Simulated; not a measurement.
# C3H8Si2: results and run times by method

C3H8Si2 has 13 atoms, and is taken here as neutral and with spin multiplicity 1. A run at the CCSD(T)/def2-SVP level (118 basis functions) took 8.4 s, on 2 threads of an Intel Xeon.

Neighbour distances include: Si–Si 2.69 Å, Si–C 1.89 to 1.91 Å, C–C 1.34 Å, Si–H 1.50 Å. Single points, computed with an electronic-structure code. Hardware for each run: 2 threads of an Intel Xeon.
- MP2 (def2-TZVPP, 289 functions; 13 frozen orbitals): 13 s; energy −696.89674 hartree, correlation energy −0.73491 hartree
- CCSD(T) (def2-SVP, 118 functions; 13 frozen orbitals): 8.4 s; energy −696.51157 hartree, correlation energy −0.68512 hartree

No ratio is drawn from the two times, since the runs differ in settings.

The CCSD(T)/def2-SVP run was launched with `dft run input.yaml --threads 2 --pin off --max-ram 4350MiB --events-out events.jsonl --progress --plain --runs-dir runs`.

Times are wall-clock times, each measured once on a shared host, where other jobs can slow it. The program was a development build of December 2026, and later builds may differ in speed. Unless noted, its times include a search for a lower state from other starts. Results belong to these settings; their convergence is not shown here.
